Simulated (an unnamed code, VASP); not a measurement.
ScAl2As3: results and run times by method

The system is a crystal of composition ScAl2As3. A run at the HSE06 level (6 atoms, 6×6×2 k mesh) finished in 16 min in the unnamed code, on 1 thread of an Intel Xeon 6975P-C (Granite Rapids).

Cell: 6 atoms, space group P3m1, edges of 3.995, 3.995 and 10.102 Å, angles of 90°, 90° and 120°, 23.27 Å³ per atom. Single points, computed with the unnamed code. Settings: no spin polarisation. Hardware for each run: 1 thread of an Intel Xeon 6975P-C (Granite Rapids).

Method  Basis        k mesh   Gap (eV)  Pressure (GPa)  Largest force (eV/Å)  Wall time  Notes
PBE     PAW, 420 eV  12×12×4  0.70      –               –                     15 s       started from an earlier run; also analysis of states
r²SCAN  PAW, 500 eV  12×12×4  1.00      −1.5            0.149                 27 s       also forces and stress
HSE06   PAW, 420 eV  6×6×2    1.33      −1.4            0.174                 16 min     also forces, stress, bands on a path, DOS, populations and fields on a grid

No ratio to PBE is drawn for r²SCAN or HSE06, since the runs differ in settings.

Starting cell: 6 atoms, space group P3m1, edges of 4.057, 4.057 and 10.257 Å, angles of 90°, 90° and 120°, 24.37 Å³ per atom. Relaxation of cell and atoms, run with VASP 6.6.1. Settings: plane waves to 550 eV with PAW (Al, As, Sc_sv); a 6×6×2 k mesh; no spin polarisation; r²SCAN+rVV10. Result: relaxed volume 24.48 Å³/atom, gap 1.52 eV.

r²SCAN+rVV10 includes a first relaxation with PBE.

The HSE06 run was launched with:
    dft run input.yaml --threads 1 --pin off --max-ram 2560MiB --backend cpu --events-out ev --progress --plain --runs-dir out

Each time is the wall time of a single run on a shared host, where other jobs can slow it. The times of the unnamed code are those of a development build of December 2026. Gaps are read on the k mesh, which can miss the band edges. Results belong to these settings; their convergence is not shown here.
